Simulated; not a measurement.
# What PBE and CCSD(T) cost for NaSiH4O

NaSiH4O has 7 atoms, and is taken here with a charge of +1 and with spin multiplicity 1. A run at the CCSD(T)/def2-TZVPP level (161 basis functions) finished in 28 s, on 2 threads of an Arm Neoverse V1.

Neighbour distances: Na–Si 2.89 Å, Si–O 1.94 Å, Si–H 1.50 Å, O–H 0.97 Å. Single points, computed with an electronic-structure code. Settings: def2-TZVPP (161 functions). Each one ran with 2 threads of an Arm Neoverse V1.
- PBE-D4: 1.8 s; energy −528.89039 hartree
- r²SCAN-D4: 3.9 s; energy −529.14359 hartree
- B3LYP-D4: 2.8 s; energy −529.28478 hartree
- PBE0-D4: 2.3 s; energy −528.93667 hartree, HOMO–LUMO gap 5.36 eV
- ωB97M-V: 9.5 s; energy −529.17310 hartree
- CCSD(T) (7 frozen orbitals): 28 s; energy −528.41719 hartree, correlation energy −0.58581 hartree

On like hardware and at like settings, r²SCAN-D4 took about 2.2 times as long as PBE-D4, ωB97M-V about 5.4 times and CCSD(T) about 16 times.

The CCSD(T) run was launched with `dft run in.yaml --threads 2 --pin off --events-out ev --progress --plain --max-ram 4352MiB`.

Each time is the wall time of a single run on a shared host, where other jobs can slow it. The times of the program are those of a development build of December 2026. Unless noted, its times include a search for a lower state from other starts. Results belong to these settings; their convergence is not shown here.
